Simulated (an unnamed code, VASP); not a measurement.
# Timings for CrBr2: PBE, B3LYP and more

The system is a crystal of composition CrBr2. A run at the B3LYP level (3 atoms, 4×4×2 k mesh) took 3.9 min in the unnamed code, on 2 threads of an Arm Neoverse V2.

Cell: 3 atoms, space group C2/m, edges of 4.168, 4.168 and 6.507 Å, angles of 95.8°, 95.8° and 52.1°, 29.56 Å³ per atom. Single points with forces and stress, run with the unnamed code. Settings: spin-polarised.

| Method | Basis | k mesh | Gap (eV) | Pressure (GPa) | Largest force (eV/Å) | Net moment (μB) | Wall time | Hardware | Notes |
| --- | --- | --- | --- | --- | --- | --- | --- | --- | --- |
| PBE | all-electron LAPW | 8×8×4 | 0.55 | −0.2 | 0.138 | 4.00 | 31 s | 4 threads, Arm Neoverse V2 |  |
| PBEsol | all-electron LAPW | 8×8×4 | 0.43 | −2.4 | 0.396 | 4.00 | 31 s | 4 threads, Arm Neoverse V2 |  |
| r²SCAN | PAW, 500 eV | 8×8×4 | 1.07 | −0.7 | 0.098 | 4.00 | 20 s | 2 threads, Intel Xeon 6975P-C (Granite Rapids) | also bands on a path and band characters |
| HF | PAW, 420 eV | 4×4×2 | 12.49 | 5.6 | 0.762 | 4.00 | 9.6 min | 2 threads, Intel Xeon Platinum 8488C (Sapphire Rapids) | also bands on a path and fields on a grid |
| B3LYP | PAW, 420 eV | 4×4×2 | 3.19 | 1.5 | 0.088 | 4.00 | 3.9 min | 2 threads, Arm Neoverse V2 | also bands on a path |
| HSE06 | PAW, 420 eV | 6×6×4 | 3.07 | −0.2 | 0.118 | 4.00 | 2.4 min | 1 × NVIDIA H100 + 2 threads, AMD EPYC 7R13 (Zen 3) | also bands on a path |
| PBE0 | PAW, 420 eV | 6×6×4 | 3.84 | −0.2 | 0.118 | 4.00 | 2.7 min | 1 × NVIDIA H100 + 2 threads, AMD EPYC 7R13 (Zen 3) | also bands on a path |

No ratio to PBE is drawn for the higher levels, since the runs differ in hardware and settings.

The cell is the same as above. Single points with forces, stress and populations, run with VASP 6.6.1. Settings: spin-polarised.

| Method | Basis | k mesh | Gap (eV) | Pressure (GPa) | Largest force (eV/Å) | Net moment (μB) | Hardware | Notes |
| --- | --- | --- | --- | --- | --- | --- | --- | --- |
| PBE | PAW (Br, Cr_pv), 520 eV | 8×8×4 | 0.49 | −0.2 | 0.129 | 4.00 | 1 MPI rank, Intel Xeon Platinum 8375C (Ice Lake) |  |
| r²SCAN | PAW (Br, Cr_pv), 550 eV | 4×4×2 | 1.06 | −0.7 | 0.088 | 4.00 | 1 MPI rank, AMD EPYC (Zen 5) |  |
| r²SCAN0 | PAW (Br, Cr_pv), 440 eV | 4×4×2 | 4.22 | −0.7 | 0.080 | 4.00 | 1 MPI rank, Intel Xeon Platinum 8559C (Emerald Rapids) | also fields on a grid |

The starting cell is the same as above. Relaxations of cell and atoms, computed with the unnamed code. Settings: an 8×8×4 k mesh; spin-polarised.

| Method | Basis | Relaxed volume (Å³/atom) | Gap (eV) | Net moment (μB) | Wall time | Hardware | Notes |
| --- | --- | --- | --- | --- | --- | --- | --- |
| PBE-D3(BJ) | PAW, 420 eV | 26.09 | 0.20 | 4.00 | 30 s | 2 threads, Intel Xeon Platinum 8488C (Sapphire Rapids) |  |
| r²SCAN | PAW, 500 eV | 28.61 | 0.95 | 4.00 | 2.0 min | 2 threads, Arm Neoverse V2 | also populations and fields on a grid |

No ratio is drawn from the two times, since the runs differ in hardware and settings.

The B3LYP run was launched with `dft run input.yaml --threads 2 --pin off --max-ram 5632MiB --backend cpu --events-out ev --progress --plain --runs-dir out`.

Each time is the wall time of a single run on a host shared with other jobs, which makes it rough. Other jobs may have used the GPU too. The unnamed code was a development build of December 2026, and later builds may differ in speed. With spin, its times can include a search for a lower state. Gaps are read on the k mesh, which can miss the band edges. Some runs may not have reached the lowest state. Results belong to these settings; their convergence is not shown here.
